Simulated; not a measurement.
# The cost of calculations on PNH3SeF

PNH3SeF (SMILES N[PH](F)=[Se]) has 7 atoms, and is taken here as neutral and with spin multiplicity 1. A run at the CCSD(T)/def2-TZVP level (165 basis functions) needed 65 s, on 2 threads of an Arm Neoverse V1.

Neighbour distances include: P–Se 2.07 Å, P–F 1.62 Å, P–N 1.66 Å, P–H 1.41 Å. Single points, computed with an electronic-structure code. Hardware for each run: 2 threads of an Arm Neoverse V1.
- PBE0 (def2-TZVPD, 204 functions; also forces): 7.2 s; energy −2898.89730 hartree, HOMO–LUMO gap 6.70 eV, dipole 3.66 D
- CCSD(T) (def2-TZVP, 165 functions; 16 frozen orbitals): 65 s; energy −2897.30392 hartree, correlation energy −0.93014 hartree

No ratio is drawn from the two times, since the runs differ in settings.

Another geometry was used too. Neighbour distances include: P–Se 2.06 Å, P–F 1.64 Å, P–N 1.65 Å, P–H 1.39 Å. Single point, computed with an electronic-structure code. Settings: def2-SVP (93 functions); no search from other starts. r²SCAN-D4 took 1.9 s on 2 threads of an Arm Neoverse V1. Result: energy −2898.73918 hartree.

The CCSD(T)/def2-TZVP run was launched with `dft run input.yaml --threads 2 --pin off --max-ram 4350MiB --events-out events.jsonl --progress --plain --runs-dir runs`.

Each time is the wall time of a single run on a host shared with other jobs, which makes it rough. The program was a development build of December 2026, and later builds may differ in speed. Unless noted, its times include a search for a lower state from other starts. The results hold for the settings shown, and need not be converged.
